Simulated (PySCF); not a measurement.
# Timings for C5H6Li: PBE0, B3LYP and more

C5H6Li has 12 atoms, and is taken here with a charge of +1 and with spin multiplicity 1. A run at the B3LYP-D3(BJ)/def2-TZVP level (205 basis functions) took 9.0 s in PySCF, on 1 thread of an Arm Neoverse V1. Every run below took under ten seconds.

Neighbour distances: C–C 1.36 to 1.50 Å, Li–C 2.28 to 2.34 Å, C–H 1.09 to 1.11 Å. Single points, run with PySCF 2.14.0 (with in-house routines). Settings: density fitting.

| Method | Basis | Energy (hartree) | HOMO–LUMO gap (eV) | Wall time | Hardware |
| --- | --- | --- | --- | --- | --- |
| B3LYP-D3(BJ) | def2-TZVP (205 functions) | −201.53445 | 5.42 | 9.0 s | 1 thread, Arm Neoverse V1 |
| BHandHLYP | cc-pVDZ (114 functions) | −201.32425 | 7.70 | 3.1 s | 1 thread, Arm Neoverse V2 |
| PBE0-D3(BJ) | def2-TZVP (205 functions) | −201.26040 | 5.85 | 8.2 s | 1 thread, Arm Neoverse V1 |

No ratio to B3LYP-D3(BJ)/def2-TZVP is drawn for BHandHLYP/cc-pVDZ, since the runs differ in hardware and settings.

Times are wall-clock times, each measured once on a host shared with other jobs, which makes it rough. Results belong to these settings; their convergence is not shown here.
